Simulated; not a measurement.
# How long does MP2 take for Hg3S3?

Hg3S3 has 6 atoms, and is taken here with a charge of +1 and with spin multiplicity 2. A run at the MP2/def2-TZVP level (240 basis functions) needed 26 s, on 4 threads of an Arm Neoverse N1, building on an earlier run.

Neighbour distances: Hg–Hg 2.81 Å, Hg–S 2.49 to 2.77 Å, S–S 1.94 to 2.17 Å. Single points, computed with an electronic-structure code. Settings: def2-TZVP (240 functions); unrestricted; no search from other starts; core potential; started from an earlier run. Hardware for each run: 4 threads of an Arm Neoverse N1.
- PBE-D4 (also forces): 15 s; energy −1654.52986 hartree
- r²SCAN-D4: 33 s; energy −1655.02564 hartree
- PBE0-D4: 26 s; energy −1654.47848 hartree
- r²SCAN0-D4: 48 s; energy −1654.82080 hartree
- PBE-QIDH (15 frozen orbitals): 46 s; energy −1653.63133 hartree
- MP2 (15 frozen orbitals): 26 s; energy −1651.80924 hartree, correlation energy −1.80125 hartree

No ratio to PBE-D4 is drawn for the higher levels, since the runs differ in settings. ⟨S²⟩ of the unrestricted determinant reaches 1.58, against 0.75 for a pure spin state.

The MP2 run was launched with `dft run in.yaml --threads 4 --pin off --events-out ev --progress --plain --max-ram 4787MiB`.

Each time is the wall time of a single run on a host shared with other jobs, which makes it rough. The program was a development build of December 2026, and later builds may differ in speed. The results hold for the settings shown, and need not be converged.
